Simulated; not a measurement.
# What r²SCAN and CCSD(T) cost for C4H4BBrS

C4H4BBrS (SMILES Bc1cscc1Br) has 11 atoms, and is taken here as neutral and with spin multiplicity 1. A run at the CCSD(T)/def2-SVP level (140 basis functions) finished in 99 s, on 2 threads of an AMD EPYC (Zen 3).

Neighbour distances include: C–Br 1.90 Å, C–S 1.72 to 1.74 Å, C–C 1.37 to 1.45 Å, B–C 1.53 Å. Single points, computed with an electronic-structure code. Hardware for each run: 2 threads of an AMD EPYC (Zen 3).

| Method | Basis | Energy (hartree) | Correlation energy (hartree) | Wall time | Notes |
| --- | --- | --- | --- | --- | --- |
| MP2 | def2-TZVPP (301 functions) | −3149.65256 | −1.17965 | 37 s | 19 frozen orbitals |
| CCSD(T) | def2-SVP (140 functions) | −3148.86317 | −1.04408 | 99 s | 19 frozen orbitals |

No ratio is drawn from the two times, since the runs differ in settings.

Another geometry was used too. Neighbour distances include: C–Br 1.89 Å, C–S 1.71 to 1.72 Å, C–C 1.36 to 1.43 Å, B–C 1.54 Å. Single point, computed with an electronic-structure code. Settings: def2-SVP (140 functions); no search from other starts. r²SCAN-D4 took 6.9 s on 2 threads of an AMD EPYC (Zen 3). Result: energy −3151.29013 hartree, HOMO–LUMO gap 3.51 eV.

The CCSD(T)/def2-SVP run was launched with `dft run input.yaml --threads 2 --pin off --max-ram 5220MiB --events-out events.jsonl --progress --plain --runs-dir runs`.

Times are wall-clock times, each measured once on a shared host, where other jobs can slow it. The times of the program are those of a development build of December 2026. Unless noted, its times include a search for a lower state from other starts. Results belong to these settings; their convergence is not shown here.
